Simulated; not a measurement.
C2H6BBrS: results and run times by method

C2H6BBrS (SMILES CSB(C)Br) has 11 atoms, and is taken here as neutral and with spin multiplicity 1. A run at the CCSD(T)/def2-TZVPP level (267 basis functions) needed 4.0 min, on 4 threads of an Arm Neoverse V2. Every run below took under five minutes.

Neighbour distances include: B–Br 1.93 Å, C–S 1.80 Å, B–S 1.77 Å, B–C 1.56 Å. Single points, computed with an electronic-structure code. Each run used 4 threads of an Arm Neoverse V2.

Method     Basis                       Energy (hartree)  Correlation energy (hartree)  HOMO–LUMO gap (eV)  Dipole (D)  Wall time  Notes
PBE-D4     def2-TZVPP (267 functions)  −3076.44775       –                             4.69                0.94        2.5 s      also forces
r²SCAN-D4  def2-TZVPP (267 functions)  −3077.04743       –                             5.21                0.93        5.0 s      also forces
PBE0-D4    def2-TZVPP (267 functions)  −3076.59092       –                             6.73                –           3.4 s
ωB97M-V    def2-TZVPP (267 functions)  −3076.92611       –                             10.88               0.91        12 s       also forces
ωB97X-V    def2-TZVPP (267 functions)  −3076.82944       –                             11.19               –           8.5 s
B2PLYP     def2-TZVPP (267 functions)  −3076.53784       –                             –                   –           6.0 s      17 frozen orbitals
MP2        def2-QZVPP (510 functions)  −3075.32409       −1.26966                      –                   –           23 s       17 frozen orbitals
CCSD(T)    def2-TZVPP (267 functions)  −3074.98367       −0.99420                      –                   –           4.0 min    17 frozen orbitals

On like hardware and at like settings, r²SCAN-D4/def2-TZVPP took about 2.0 times as long as PBE-D4/def2-TZVPP, and ωB97M-V/def2-TZVPP about 4.7 times. No ratio to PBE-D4/def2-TZVPP is drawn for the other higher levels, since the runs differ in settings.

The CCSD(T)/def2-TZVPP run was launched with:
    dft run in.yaml --threads 4 --pin off --events-out ev --progress --plain --max-ram 10444MiB

Each time is the wall time of a single run on a host shared with other jobs, which makes it rough. The times of the program are those of a development build of December 2026. Unless noted, its times include a search for a lower state from other starts. The results hold for the settings shown, and need not be converged.
